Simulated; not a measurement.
# What r²SCAN and MP2 cost for CHAl2F2

CHAl2F2 has 6 atoms, and is taken here as neutral and with spin multiplicity 2. A run at the MP2/def2-TZVPP level (191 basis functions) needed 72 s, on 1 thread of an AMD EPYC (Zen 3). Every run below took under five minutes.

Neighbour distances: Al–Al 2.60 Å, Al–F 1.66 to 1.94 Å, Al–C 1.83 to 1.86 Å, C–H 1.09 Å. Single points, computed with an electronic-structure code. Settings: unrestricted. Each one ran with 1 thread of an AMD EPYC (Zen 3).

| Method | Basis | Energy (hartree) | Correlation energy (hartree) | Dipole (D) | Wall time | Notes |
| --- | --- | --- | --- | --- | --- | --- |
| PBE0 | def2-TZVPD (212 functions) | −722.99723 | – | 1.87 | 61 s | also forces |
| MP2 | def2-TZVPP (191 functions) | −722.16719 | −0.79131 | – | 72 s | 13 frozen orbitals |
| CCSD(T) | def2-SVP (83 functions) | −721.54955 | −0.64315 | – | 45 s | 13 frozen orbitals |

No ratio to PBE0/def2-TZVPD is drawn for MP2/def2-TZVPP or CCSD(T)/def2-SVP, since the runs differ in settings.

Another geometry was used too. Neighbour distances: Al–Al 2.63 Å, Al–F 1.66 to 1.92 Å, Al–C 1.93 to 1.98 Å, C–H 1.10 Å. Single point, run with an electronic-structure code. Settings: def2-SVP (83 functions); unrestricted; no search from other starts. r²SCAN-D4 took 13 s on 1 thread of an AMD EPYC (Zen 3). Result: energy −722.82867 hartree.

The MP2/def2-TZVPP run was launched with `dft run input.yaml --threads 1 --pin off --max-ram 2610MiB --events-out events.jsonl --progress --plain --runs-dir runs`.

Each time is the wall time of a single run on a shared host, where other jobs can slow it. The times of the program are those of a development build of December 2026. Unless noted, its times include a search for a lower state from other starts. The results hold for the settings shown, and need not be converged.
